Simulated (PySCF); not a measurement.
# Timings for C4H16BP2: WP04 and PBE0

C4H16BP2 (SMILES C[PH+](C)[BH2-][PH+](C)C) has 23 atoms, and is taken here with a charge of +1 and with spin multiplicity 1. An NMR calculation at the PBE0/pcSseg-1 level (213 basis functions) took 20 s in PySCF, on 1 thread of an AMD EPYC 9R45 (Zen 5). Every run below took under a minute.

Neighbour distances include: C–P 1.81 Å, B–P 1.92 Å, P–H 1.42 Å, C–H 1.10 Å. NMR calculations, run with PySCF 2.14.0 (with in-house routines). Settings: pcSseg-1 (213 functions); density fitting. Each one ran with 1 thread of an AMD EPYC 9R45 (Zen 5).
- PBE0 (continuum solvent, water): 20 s; mean C shielding 178.0 ppm, mean H shielding 29.27 ppm, HOMO–LUMO gap 9.43 eV
- WP04: 19 s; mean C shielding 164.4 ppm, mean H shielding 29.57 ppm, HOMO–LUMO gap 8.58 eV

No ratio is drawn from the two times, since the runs differ in settings.

Each time is the wall time of a single run on a shared host, where other jobs can slow it. Results belong to these settings; their convergence is not shown here.
